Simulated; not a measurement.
# What HF and r²SCAN cost for InBGeH3Cl

InBGeH3Cl has 7 atoms, and is taken here as neutral and with spin multiplicity 1. A run at the r²SCAN-D4/def2-SVP level (105 basis functions) took 2.4 s, on 2 threads of an Arm Neoverse V1. Every run below took under ten seconds.

Neighbour distances include: In–Ge 2.85 Å, In–Cl 2.69 Å, Ge–Cl 2.47 Å, B–Ge 2.07 Å. Single points, run with an electronic-structure code. Hardware for each run: 2 threads of an Arm Neoverse V1.
- r²SCAN-D4 (def2-SVP, 105 functions; no search from other starts; core potential): 2.4 s; energy −2753.59768 hartree
- HF (STO-3G, 62 functions): 0.64 s; energy −8215.28012 hartree

No ratio is drawn from the two times, since the runs differ in settings.

The r²SCAN-D4/def2-SVP run was launched with `dft run input.yaml --threads 2 --pin off --max-ram 4350MiB --events-out events.jsonl --progress --plain --runs-dir runs`.

Times are wall-clock times, each measured once on a shared host, where other jobs can slow it. The program was a development build of December 2026, and later builds may differ in speed. Unless noted, its times include a search for a lower state from other starts. The results hold for the settings shown, and need not be converged.
